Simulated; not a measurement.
# LiTaS2: results and run times by method

The system is a crystal of composition LiTaS2. A run at the r²SCAN level (4 atoms, 12×12×12 k mesh) took 1.9 min, on 1 thread of an Intel Xeon 6975P-C (Granite Rapids). Every run below took under five minutes.

Cell: 4 atoms, space group R3m, edges of 6.783 Å, angles of 28.6°, 15.83 Å³ per atom. Single points with forces, stress, bands on a path, DOS, Bader charges, populations and fields on a grid, run with an electronic-structure code. Settings: a 12×12×12 k mesh; no spin polarisation. Each one ran with 1 thread of an Intel Xeon 6975P-C (Granite Rapids).
- PBE (plane waves to 420 eV with PAW): 76 s; gap 0.78 eV, pressure 0.0 GPa, largest force 0.008 eV/Å
- r²SCAN (plane waves to 500 eV with PAW): 1.9 min; gap 0.91 eV, pressure −1.2 GPa, largest force 0.126 eV/Å

No cost ratio is given, since the runs differ in settings.

The r²SCAN run was launched with `dft run input.yaml --threads 1 --pin off --max-ram 2560MiB --backend cpu --events-out ev --progress --plain --runs-dir out`.

Times are wall-clock times, each measured once on a host shared with other jobs, which makes it rough. The program was a development build of December 2026, and later builds may differ in speed. Gaps are read on the k mesh, which can miss the band edges. The results hold for the settings shown, and need not be converged.
